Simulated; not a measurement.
BAsH6O3 at 11 levels of theory: results, times and hardware

BAsH6O3 has 11 atoms, and is taken here as neutral and with spin multiplicity 1. A run at the CCSD(T)/def2-TZVPP level (256 basis functions) finished in 5.8 min, on 4 threads of an Arm Neoverse V1.

Neighbour distances: B–O 1.36 to 1.37 Å, As–H 1.52 Å, O–H 0.96 Å. No bond of normal length joins BH3O3 and AsH3, which come within 3.34 Å. Single points, computed with an electronic-structure code. Each run used 4 threads of an Arm Neoverse V1.

Method     Basis                       Energy (hartree)  Correlation energy (hartree)  HOMO–LUMO gap (eV)  Dipole (D)  Wall time  Notes
LDA        def2-TZVPP (256 functions)  −2485.05161       –                             5.59                –           1.4 s
revPBE-D4  def2-TZVPP (256 functions)  −2490.02197       –                             5.70                –           2.3 s
B97M-V     def2-TZVPP (256 functions)  −2489.79842       –                             6.22                –           11 s
r²SCAN-D4  def2-TZVPP (256 functions)  −2490.13271       –                             6.61                2.54        5.5 s      also forces
HSE06-D4   def2-TZVPP (256 functions)  −2489.71093       –                             6.86                –           3.8 s
LC-ωPBE    def2-TZVPP (256 functions)  −2489.81791       –                             12.34               –           3.1 s
PBE0-D4    def2-TZVPP (256 functions)  −2489.72162       –                             7.62                –           3.5 s
PBE-QIDH   def2-TZVPP (256 functions)  −2489.36379       –                             –                   –           7.0 s      13 frozen orbitals
MP2        def2-QZVPP (497 functions)  −2488.74932       −1.45451                      –                   –           28 s       13 frozen orbitals
RPA@PBE    def2-TZVPP (256 functions)  −2488.89134       −1.72170                      –                   –           8.5 s      13 frozen orbitals
CCSD(T)    def2-TZVPP (256 functions)  −2488.40770       −1.17059                      –                   –           5.8 min    13 frozen orbitals

At the same numerical settings on the same kind of machine, PBE-QIDH/def2-TZVPP took about 4.8 times as long as LDA/def2-TZVPP, RPA@PBE/def2-TZVPP about 5.9 times and CCSD(T)/def2-TZVPP about 240 times. No ratio to LDA/def2-TZVPP is drawn for r²SCAN-D4/def2-TZVPP or MP2/def2-QZVPP, since the runs differ in settings.

The CCSD(T)/def2-TZVPP run was launched with:
    dft run in.yaml --threads 4 --pin off --events-out ev --progress --plain --max-ram 10444MiB

Times are wall-clock times, each measured once on a host shared with other jobs, which makes it rough. The times of the program are those of a development build of December 2026. Unless noted, its times include a search for a lower state from other starts. Results belong to these settings; their convergence is not shown here.
